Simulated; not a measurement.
# How long does CCSD(T) take for SiHBr2?

SiHBr2 has 4 atoms, and is taken here with a charge of +1 and with spin multiplicity 1. A run at the CCSD(T)/def2-TZVPP level (152 basis functions) took 34 s, on 2 threads of an Arm Neoverse V2. Every run below took under a minute.

Neighbour distances: Si–Br 2.11 Å, Br–H 1.42 Å. No bond of normal length joins SiBr and HBr, which come within 3.59 Å. Single points, run with an electronic-structure code. Settings: def2-TZVPP (152 functions). Hardware for each run: 2 threads of an Arm Neoverse V2.

| Method | Energy (hartree) | Correlation energy (hartree) | HOMO–LUMO gap (eV) | Wall time | Notes |
| --- | --- | --- | --- | --- | --- |
| PBE-D4 | −5437.20462 | – | – | 1.6 s |  |
| r²SCAN-D4 | −5438.05650 | – | – | 3.5 s |  |
| B3LYP-D4 | −5438.20334 | – | – | 2.3 s |  |
| PBE0-D4 | −5437.40140 | – | 2.82 | 2.1 s |  |
| ωB97M-V | −5437.81764 | – | – | 6.5 s |  |
| CCSD(T) | −5434.77440 | −0.68541 | – | 34 s | 23 frozen orbitals |

At the same numerical settings on the same kind of machine, r²SCAN-D4 took about 2.3 times as long as PBE-D4, ωB97M-V about 4.2 times and CCSD(T) about 22 times.

The CCSD(T) run was launched with `dft run in.yaml --threads 2 --pin off --events-out ev --progress --plain --max-ram 4352MiB`.

Times are wall-clock times, each measured once on a shared host, where other jobs can slow it. The program was a development build of December 2026, and later builds may differ in speed. Unless noted, its times include a search for a lower state from other starts. The results hold for the settings shown, and need not be converged.
